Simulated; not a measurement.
# Timings for C2H5Mg: PBE, CCSD(T) and more

C2H5Mg has 8 atoms, and is taken here with a charge of +1 and with spin multiplicity 1. A run at the CCSD(T)/def2-TZVPP level (164 basis functions) took 33 s, on 2 threads of an Arm Neoverse V2. Every run below took under a minute.

Neighbour distances: Mg–C 2.49 Å, C–C 1.34 Å, Mg–H 1.66 Å, C–H 1.09 Å. Single points, computed with an electronic-structure code. Settings: def2-TZVPP (164 functions). Each one ran with 2 threads of an Arm Neoverse V2.

| Method | Energy (hartree) | Correlation energy (hartree) | HOMO–LUMO gap (eV) | Wall time | Notes |
| --- | --- | --- | --- | --- | --- |
| PBE-D4 | −278.79342 | – | – | 1.6 s |  |
| r²SCAN-D4 | −278.95183 | – | – | 3.5 s |  |
| B3LYP-D4 | −279.06698 | – | – | 2.3 s |  |
| PBE0-D4 | −278.82536 | – | 5.32 | 2.2 s |  |
| ωB97M-V | −278.97063 | – | – | 7.0 s |  |
| CCSD(T) | −278.59748 | −0.57809 | – | 33 s | 3 frozen orbitals |

On like hardware and at like settings, r²SCAN-D4 took about 2.2 times as long as PBE-D4, ωB97M-V about 4.4 times and CCSD(T) about 20 times.

The CCSD(T) run was launched with `dft run in.yaml --threads 2 --pin off --events-out ev --progress --plain --max-ram 4352MiB`.

Times are wall-clock times, each measured once on a host shared with other jobs, which makes it rough. The times of the program are those of a development build of December 2026. Unless noted, its times include a search for a lower state from other starts. Results belong to these settings; their convergence is not shown here.
